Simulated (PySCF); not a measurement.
# What B97-2 and PBE0 cost for C6H10O2

C6H10O2 (SMILES C=CC(C)OC(C)=O) has 18 atoms, and is taken here as neutral and with spin multiplicity 1. An NMR calculation at the PBE0/pcSseg-1 level (186 basis functions) needed 26 s in PySCF, on 1 thread of an Arm Neoverse V1. Every run below took under a minute.

Neighbour distances: C–O 1.20 to 1.44 Å, C–C 1.32 to 1.53 Å, C–H 1.08 to 1.10 Å. NMR calculations, run with PySCF 2.14.0 (with in-house routines). Settings: pcSseg-1 (186 functions); density fitting. Hardware for each run: 1 thread of an Arm Neoverse V1.
- B97-2 (continuum solvent, chloroform): 24 s; mean C shielding 92.3 ppm, mean H shielding 28.46 ppm, HOMO–LUMO gap 7.57 eV
- PBE0 (also field gradients): 26 s; mean C shielding 91.9 ppm, mean H shielding 28.44 ppm, HOMO–LUMO gap 7.84 eV

No ratio is drawn from the two times, since the runs differ in settings.

Each time is the wall time of a single run on a host shared with other jobs, which makes it rough. The results hold for the settings shown, and need not be converged.
